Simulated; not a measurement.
# The cost of calculations on C5H8O3Zn

C5H8O3Zn has 17 atoms, and is taken here with a charge of +1 and with spin multiplicity 2. A run at the MP2/def2-QZVPP level (796 basis functions) took 39 s, on one NVIDIA H100 GPU and 4 threads of an AMD EPYC 7R13 (Zen 3).

Neighbour distances include: Zn–O 1.80 to 1.94 Å, C–O 1.27 Å, C–C 1.40 to 1.50 Å, O–H 0.96 Å. Single points, run with an electronic-structure code. Settings: unrestricted. Hardware for each run: one NVIDIA H100 GPU and 4 threads of an AMD EPYC 7R13 (Zen 3).

| Method | Basis | Energy (hartree) | Correlation energy (hartree) | Wall time | Notes |
| --- | --- | --- | --- | --- | --- |
| PBE-D4 | def2-TZVPP (424 functions) | −2199.60395 | – | 34 s |  |
| r²SCAN-D4 | def2-TZVPP (424 functions) | −2200.11775 | – | 29 s |  |
| B3LYP-D4 | def2-TZVPP (424 functions) | −2200.41682 | – | 19 s |  |
| PBE0-D4 | def2-TZVPP (424 functions) | −2199.62373 | – | 15 s |  |
| ωB97M-V | def2-TZVPP (424 functions) | −2200.08353 | – | 12 s |  |
| B2PLYP | def2-TZVPP (424 functions) | −2199.73352 | – | 9.0 s | 17 frozen orbitals |
| MP2 | def2-TZVPP (424 functions) | −2198.31410 | −1.96437 | 14 s | 17 frozen orbitals |
| MP2 | def2-QZVPP (796 functions) | −2198.51941 | −2.10637 | 39 s | 17 frozen orbitals |

No ratio to PBE-D4/def2-TZVPP is drawn for the higher levels, because of different settings or searches for a lower state.

The MP2/def2-QZVPP run was launched with `dft run in.yaml --threads 4 --pin off --events-out ev --progress --plain --max-ram 66560MiB --backend cuda --devices 0, --max-vram 37GiB`.

Each time is the wall time of a single run on a shared host, where other jobs can slow it. Other jobs may have used the GPU too. The times of the program are those of a development build of December 2026. Unless noted, its times include a search for a lower state from other starts. Results belong to these settings; their convergence is not shown here.
